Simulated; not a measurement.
# What PBE and r²SCAN cost for MgCu6OF11

The system is a periodic cell of composition MgCu6OF11. A run at the r²SCAN level (19 atoms, 6×6×4 k mesh) finished in 10 min, on 2 threads of an Intel Xeon at 2.5 GHz (Skylake/Cascade Lake).

Cell: 19 atoms, space group P1, edges of 5.253, 5.593 and 8.192 Å, angles of 96.1°, 90.7° and 90°, 12.59 Å³ per atom. Single points with forces, stress, populations and field gradients, run with an electronic-structure code. Settings: a 6×6×4 k mesh; no spin polarisation. Each run used 2 threads of an Intel Xeon at 2.5 GHz (Skylake/Cascade Lake).

| Method | Basis | Gap (eV) | Pressure (GPa) | Largest force (eV/Å) | Wall time |
| --- | --- | --- | --- | --- | --- |
| PBE | PAW, 420 eV | none | 0.3 | 0.339 | 5.4 min |
| r²SCAN | PAW, 500 eV | none | −4.9 | 0.603 | 10 min |

No cost ratio is given, since the runs differ in settings.

The r²SCAN run was launched with `dft run input.yaml --threads 2 --pin off --max-ram 5120MiB --backend cpu --events-out ev --progress --plain --runs-dir out`.

Times are wall-clock times, each measured once on a host shared with other jobs, which makes it rough. The program was a development build of December 2026, and later builds may differ in speed. Results belong to these settings; their convergence is not shown here.
